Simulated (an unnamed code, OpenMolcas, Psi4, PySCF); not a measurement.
# What PBE and CCSD(T) cost for C3H5Cl

C3H5Cl (SMILES C=CCCl) has 9 atoms, and is taken here as neutral and with spin multiplicity 3, which need not be its ground state. A run at the CCSD(T)/def2-SVP level (85 basis functions) finished in 92 s in the unnamed code, on 1 thread of an Arm Neoverse V1.

Neighbour distances: C–Cl 1.79 Å, C–C 1.32 to 1.48 Å, C–H 1.08 to 1.09 Å. Single points, computed with the unnamed code. Settings: def2-SVP (85 functions); unrestricted. Each run used 1 thread of an Arm Neoverse V1.

| Method | Energy (hartree) | Correlation energy (hartree) | Wall time | Notes |
| --- | --- | --- | --- | --- |
| PBE | −576.75091 | – | 12 s |  |
| revPBE | −576.98745 | – | 11 s |  |
| r²SCAN | −577.00925 | – | 26 s |  |
| HF | −575.62952 | – | 5.4 s |  |
| B3LYP | −577.12169 | – | 15 s |  |
| PBE0 | −576.81429 | – | 19 s |  |
| ωB97M-V | −577.00996 | – | 2.1 min |  |
| PBE-QIDH | −576.65828 | – | 17 s | 8 frozen orbitals |
| MP2 | −576.12669 | −0.49717 | 5.1 s | 8 frozen orbitals |
| RPA@PBE0 | −576.38477 | −0.77280 | 28 s | 8 frozen orbitals |
| CCSD(T) | −576.19604 | −0.56652 | 92 s | 8 frozen orbitals |

No ratio to PBE is drawn for the higher levels, because of different settings or searches for a lower state. MP2 gives 88 % of the correlation energy of CCSD(T).

The geometry is the same as above. Single points, run with Psi4 1.11. Settings: def2-SVP (85 functions); unrestricted.

| Method | Energy (hartree) | Correlation energy (hartree) | Dipole (D) | Notes |
| --- | --- | --- | --- | --- |
| PBE | −576.75091 | – | 1.68 | also forces |
| r²SCAN | −577.00918 | – | 2.00 |  |
| HF | −575.62952 | – | 2.19 | also forces |
| B3LYP | −577.12169 | – | 1.84 | also forces |
| DSD-PBEP86 | −576.49030 | – | – | 8 frozen orbitals; density fitting for correlation |
| MP2 | −576.12669 | −0.49717 | – | 8 frozen orbitals |
| MP3 | −576.17435 | −0.54482 | – | 8 frozen orbitals |
| CCSD(T) | −576.19604 | −0.56652 | – | 8 frozen orbitals |

MP2 gives 88 % of the correlation energy of CCSD(T).

The geometry is the same as above. Single points, computed with PySCF 2.14.0. Settings: def2-SVP (85 functions); unrestricted.

| Method | Energy (hartree) | Correlation energy (hartree) | Dipole (D) | Notes |
| --- | --- | --- | --- | --- |
| PBE | −576.75091 | – | 1.68 |  |
| r²SCAN | −577.00924 | – | 2.00 |  |
| PBE0 | −576.81429 | – | 1.97 |  |
| B2PLYP | −576.81385 | – | – | 8 frozen orbitals |
| CCSD(T) | −576.19604 | −0.56652 | – | 8 frozen orbitals |

The geometry is the same as above. Single points, computed with OpenMolcas 26.06. Settings: def2-SVP (85 functions). Each one ran with 1 thread of an Arm Neoverse V2.

| Method | Energy (hartree) | Dipole (D) | Notes |
| --- | --- | --- | --- |
| PBE | −576.75091 | 1.68 | unrestricted |
| r²SCAN | −577.00925 | 2.00 | unrestricted |
| HF | −575.62952 | 2.19 | unrestricted |
| PBE0 | −576.81429 | 1.97 | unrestricted |
| CCSD(T) | −576.19599 | – | 8 frozen orbitals; restricted open-shell |

The CCSD(T) (unnamed code) run was launched with `dft run molecule.yaml --threads 1 --pin off --max-ram 3480MiB --events-out events.jsonl --progress --plain --runs-dir runs`.

Each time is the wall time of a single run on a shared host, where other jobs can slow it. The times of the unnamed code are those of a development build of December 2026. Unless noted, its times include a search for a lower state from other starts. Results belong to these settings; their convergence is not shown here.
